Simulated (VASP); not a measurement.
# The cost of calculations on RaAl

The system is a crystal of composition RaAl. A run at the r²SCAN level (2 atoms, 8×8×8 k mesh) finished in 3.5 min in VASP, with 1 MPI rank on an AMD EPYC (Zen 5). Every run below took under five minutes.

Cell: 2 atoms, space group Pm-3m, edges of 4.277, 4.277 and 4.275 Å, angles of 90°, 39.10 Å³ per atom. Single point with forces and stress, run with VASP 6.6.1. Settings: plane waves to 550 eV with PAW (Al, Ra_sv); an 8×8×8 k mesh; no spin polarisation. r²SCAN took 3.5 min with 1 MPI rank on an AMD EPYC (Zen 5). Result: no gap, pressure 0.0 GPa.

The time of r²SCAN includes a first step with PBE, which took 42 s.

Another cell: 2 atoms, space group P4/mmm, edges of 4.157, 4.157 and 4.400 Å, angles of 90°, 38.02 Å³ per atom. Single point with forces and stress, computed with VASP 6.6.1. Settings: plane waves to 500 eV with PAW (Al, Ra_sv); a 6×6×4 k mesh; no spin polarisation. PBE took 13 s with 1 MPI rank on an Intel Xeon. Result: no gap, pressure 0.0 GPa.

Each step of the r²SCAN run was launched with `mpirun -np 1 vasp_std > vasp.out`.

Each time is the wall time of a single run on a host shared with other jobs, which makes it rough. Results belong to these settings; their convergence is not shown here.
